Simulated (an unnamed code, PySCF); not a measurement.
# C4H8F: results and run times by method

C4H8F (SMILES [CH2]C(C)(C)F) has 13 atoms, and is taken here as neutral and with spin multiplicity 2. A run at the M06-2X/def2-TZVP level (203 basis functions) needed 73 s in PySCF, on 1 thread of an Arm Neoverse N1.

Neighbour distances: C–F 1.39 Å, C–C 1.49 to 1.53 Å, C–H 1.09 to 1.10 Å. Single points, computed with PySCF 2.14.0 (with in-house routines). Settings: unrestricted; density fitting. Hardware for each run: 1 thread of an Arm Neoverse N1.

| Method | Basis | Energy (hartree) | Dipole (D) | Wall time |
| --- | --- | --- | --- | --- |
| PBE-D3(BJ) | def2-TZVP (203 functions) | −256.81495 | 1.68 | 33 s |
| M06-2X | def2-TZVP (203 functions) | −257.00897 | 1.86 | 73 s |
| PBE0-D3(BJ) | 6-31G (61 functions) | −256.68168 | 1.95 | 5.5 s |

No ratio to PBE-D3(BJ)/def2-TZVP is drawn for M06-2X/def2-TZVP or PBE0-D3(BJ)/6-31G, since the runs differ in settings.

Another geometry was used too. Neighbour distances: C–F 1.40 Å, C–C 1.47 to 1.54 Å, C–H 1.07 to 1.09 Å. Single point, computed with the unnamed code. Settings: def2-SVP (110 functions); unrestricted; no search from other starts. r²SCAN-D4 result: energy −256.69110 hartree.

The r²SCAN-D4/def2-SVP run was launched with `dft run input.yaml --threads 2 --pin off --max-ram 4350MiB --events-out events.jsonl --progress --plain --runs-dir runs`.

Times are wall-clock times, each measured once on a shared host, where other jobs can slow it. The unnamed code was a development build of December 2026. The results hold for the settings shown, and need not be converged.
